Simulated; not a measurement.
# How long does r²SCAN take for C2H7BeSi?

C2H7BeSi has 11 atoms, and is taken here with a charge of +1 and with spin multiplicity 1. A run at the r²SCAN-D4/def2-SVP level (90 basis functions) finished in 1.6 s, on 2 threads of an Arm Neoverse V1. Every run below took under ten seconds.

Neighbour distances include: Be–Si 2.25 Å, C–C 1.34 Å, Be–C 2.05 to 2.06 Å, Si–H 1.47 Å. Single points, computed with an electronic-structure code. Each one ran with 2 threads of an Arm Neoverse V1.
- r²SCAN-D4 (def2-SVP, 90 functions; no search from other starts): 1.6 s; energy −384.04783 hartree
- HF (STO-3G, 31 functions): 0.10 s; energy −378.68986 hartree

No cost ratio is given, since the runs differ in settings.

The r²SCAN-D4/def2-SVP run was launched with `dft run input.yaml --threads 2 --pin off --max-ram 4350MiB --events-out events.jsonl --progress --plain --runs-dir runs`.

Times are wall-clock times, each measured once on a shared host, where other jobs can slow it. The program was a development build of December 2026, and later builds may differ in speed. Unless noted, its times include a search for a lower state from other starts. Results belong to these settings; their convergence is not shown here.
